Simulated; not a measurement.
How long does CCSD(T) take for Si3H8S2?

Si3H8S2 (SMILES [SiH3][Si]([SiH3])(S)S) has 13 atoms, and is taken here as neutral and with spin multiplicity 1. A run at the CCSD(T)/def2-SVP level (130 basis functions) took 7.8 s, on 2 threads of an Intel Xeon 6975P-C (Granite Rapids). Every run below took under ten seconds.

Neighbour distances: Si–S 2.17 Å, Si–Si 2.34 Å, S–H 1.35 Å, Si–H 1.49 to 1.50 Å. Single points, computed with an electronic-structure code. Each one ran with 2 threads of an Intel Xeon 6975P-C (Granite Rapids).

Method   Basis                       Energy (hartree)  Correlation energy (hartree)  Wall time  Notes
MP2      def2-TZVPP (322 functions)  −1667.36596       −0.73390                      8.7 s      25 frozen orbitals
CCSD(T)  def2-SVP (130 functions)    −1666.71693       −0.67195                      7.8 s      25 frozen orbitals

No ratio is drawn from the two times, since the runs differ in settings.

Another geometry was used too. Neighbour distances: Si–S 2.20 Å, Si–Si 2.34 Å, S–H 1.32 Å, Si–H 1.46 to 1.47 Å. Single point, computed with an electronic-structure code. Settings: def2-SVP (130 functions); no search from other starts. r²SCAN-D4 took 1.6 s on 2 threads of an Intel Xeon 6975P-C (Granite Rapids). Result: energy −1669.06718 hartree, HOMO–LUMO gap 4.47 eV.

The CCSD(T)/def2-SVP run was launched with:
    dft run input.yaml --threads 2 --pin off --max-ram 5220MiB --events-out events.jsonl --progress --plain --runs-dir runs

Times are wall-clock times, each measured once on a shared host, where other jobs can slow it. The times of the program are those of a development build of December 2026. Unless noted, its times include a search for a lower state from other starts. Results belong to these settings; their convergence is not shown here.
